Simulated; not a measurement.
# What HF and r²SCAN cost for CH2B2ClF2

CH2B2ClF2 (SMILES FBF.[BH][C]Cl) has 8 atoms, and is taken here as neutral and with spin multiplicity 2. A run at the r²SCAN-D4/def2-SVP level (98 basis functions) finished in 2.8 s, on 2 threads of an Intel Xeon Platinum 8488C (Sapphire Rapids).

Neighbour distances: C–Cl 1.63 Å, B–F 1.32 Å, B–C 1.35 Å, B–H 1.14 to 1.17 Å. No bond of normal length joins CHBCl and BHF2, which come within 2.56 Å. Single points, run with an electronic-structure code. Settings: unrestricted. Hardware for each run: 2 threads of an Intel Xeon Platinum 8488C (Sapphire Rapids).

| Method | Basis | Energy (hartree) | Wall time | Notes |
| --- | --- | --- | --- | --- |
| r²SCAN-D4 | def2-SVP (98 functions) | −748.33309 | 2.8 s | no search from other starts |
| HF | STO-3G (36 functions) | −737.90205 | 0.65 s |  |

No ratio is drawn from the two times, since the runs differ in settings.

The r²SCAN-D4/def2-SVP run was launched with `dft run input.yaml --threads 2 --pin off --max-ram 4350MiB --events-out events.jsonl --progress --plain --runs-dir runs`.

Times are wall-clock times, each measured once on a shared host, where other jobs can slow it. The program was a development build of December 2026, and later builds may differ in speed. Unless noted, its times include a search for a lower state from other starts. The results hold for the settings shown, and need not be converged.
